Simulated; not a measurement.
# How long does r²SCAN take for CH7GeOSi?

CH7GeOSi (SMILES [CH3][GeH+][SiH2]O) has 11 atoms, and is taken here with a charge of +1 and with spin multiplicity 1. A run at the r²SCAN-D4/def2-SVP level (113 basis functions) finished in 2.4 s, on 2 threads of an Intel Xeon Platinum 8259CL (Cascade Lake). Every run below took under ten seconds.

Neighbour distances include: Ge–Si 2.51 Å, Ge–C 1.98 Å, Si–O 1.60 Å, Ge–H 1.57 Å. Single points, run with an electronic-structure code. Each one ran with 2 threads of an Intel Xeon Platinum 8259CL (Cascade Lake).
- r²SCAN-D4 (def2-SVP, 113 functions; no search from other starts): 2.4 s; energy −2483.23908 hartree, HOMO–LUMO gap 3.39 eV
- HF (STO-3G, 44 functions): 0.44 s; energy −2452.50900 hartree

No ratio is drawn from the two times, since the runs differ in settings.

The r²SCAN-D4/def2-SVP run was launched with `dft run input.yaml --threads 2 --pin off --max-ram 4350MiB --events-out events.jsonl --progress --plain --runs-dir runs`.

Each time is the wall time of a single run on a shared host, where other jobs can slow it. The times of the program are those of a development build of December 2026. Unless noted, its times include a search for a lower state from other starts. Results belong to these settings; their convergence is not shown here.
